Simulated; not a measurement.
# How long does CCSD(T) take for C5H7N3?

C5H7N3 (SMILES C=NCc1ncc[nH]1) has 15 atoms, and is taken here as neutral and with spin multiplicity 1. A run at the CCSD(T)/def2-SVP level (147 basis functions) needed 38 s, on 4 threads of an Arm Neoverse V2. Every run below took under a minute.

Neighbour distances: C–N 1.27 to 1.45 Å, C–C 1.39 to 1.50 Å, N–H 1.02 Å, C–H 1.09 to 1.12 Å. Single points, run with an electronic-structure code. Each run used 4 threads of an Arm Neoverse V2.

| Method | Basis | Energy (hartree) | Correlation energy (hartree) | Wall time | Notes |
| --- | --- | --- | --- | --- | --- |
| MP2 | def2-TZVPP (346 functions) | −358.26376 | −1.40635 | 10 s | 8 frozen orbitals |
| CCSD(T) | def2-SVP (147 functions) | −357.70567 | −1.24768 | 38 s | 8 frozen orbitals |

No cost ratio is given, since the runs differ in settings.

Another geometry was used too. Neighbour distances: C–N 1.25 to 1.44 Å, C–C 1.36 to 1.49 Å, N–H 1.01 Å, C–H 1.07 to 1.10 Å. Single point, computed with an electronic-structure code. Settings: def2-SVP (147 functions); no search from other starts. r²SCAN-D4 took 1.9 s on 4 threads of an Arm Neoverse V2. Result: energy −358.49969 hartree.

The CCSD(T)/def2-SVP run was launched with `dft run input.yaml --threads 4 --pin off --max-ram 7830MiB --events-out events.jsonl --progress --plain --runs-dir runs`.

Each time is the wall time of a single run on a shared host, where other jobs can slow it. The program was a development build of December 2026, and later builds may differ in speed. Unless noted, its times include a search for a lower state from other starts. The results hold for the settings shown, and need not be converged.
